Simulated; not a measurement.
# CH3F3NNb at 3 levels of theory: results, times and hardware

CH3F3NNb has 9 atoms, and is taken here with a charge of −1 and with spin multiplicity 2. A run at the PBE0-D4/def2-TZVPD level (261 basis functions) finished in 58 s, on 4 threads of an Arm Neoverse V2. Every run below took under five minutes.

Neighbour distances: Nb–F 1.87 Å, Nb–N 1.73 Å, C–N 1.42 Å, C–H 1.10 Å. Single points, computed with an electronic-structure code. Settings: def2-TZVPD (261 functions); unrestricted; no search from other starts; core potential. Each one ran with 4 threads of an Arm Neoverse V2.
- PBE-D4 (started from an earlier run): 16 s; energy −451.22322 hartree
- PBE0-D4: 58 s; energy −451.16742 hartree
- ωB97X-V (started from an earlier run): 2.2 min; energy −451.39843 hartree

No ratio to PBE-D4 is drawn for PBE0-D4 or ωB97X-V, because of different settings or a start from an earlier run. The highest filled level lies above zero in at least one run, where the extra charge is then held only by the finite basis.

The PBE0-D4 run was launched with `dft run in.yaml --threads 4 --pin off --events-out ev --progress --plain --max-ram 4787MiB`.

Each time is the wall time of a single run on a host shared with other jobs, which makes it rough. The program was a development build of December 2026, and later builds may differ in speed. Results belong to these settings; their convergence is not shown here.
